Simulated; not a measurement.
# How long does r²SCAN take for GaGeH2SF?

GaGeH2SF has 6 atoms, and is taken here as neutral and with spin multiplicity 1. A run at the r²SCAN-D4/def2-SVP level (106 basis functions) took 2.5 s, on 2 threads of an AMD EPYC 7R43 (Zen 3).

Neighbour distances: Ge–S 2.28 Å, Ga–F 1.94 Å, Ge–H 1.64 Å, S–H 1.33 Å. No bond of normal length joins GaF and GeH2S, which come within 2.43 Å. Single points, run with an electronic-structure code. Each one ran with 2 threads of an AMD EPYC 7R43 (Zen 3).

| Method | Basis | Energy (hartree) | HOMO–LUMO gap (eV) | Wall time | Notes |
| --- | --- | --- | --- | --- | --- |
| r²SCAN-D4 | def2-SVP (106 functions) | −4500.37317 | 3.55 | 2.5 s | no search from other starts |
| HF | STO-3G (52 functions) | −4444.93498 | – | 5.1 s |  |

No cost ratio is given, since the runs differ in settings.

The r²SCAN-D4/def2-SVP run was launched with `dft run input.yaml --threads 2 --pin off --max-ram 4350MiB --events-out events.jsonl --progress --plain --runs-dir runs`.

Each time is the wall time of a single run on a host shared with other jobs, which makes it rough. The program was a development build of December 2026, and later builds may differ in speed. Unless noted, its times include a search for a lower state from other starts. The results hold for the settings shown, and need not be converged.
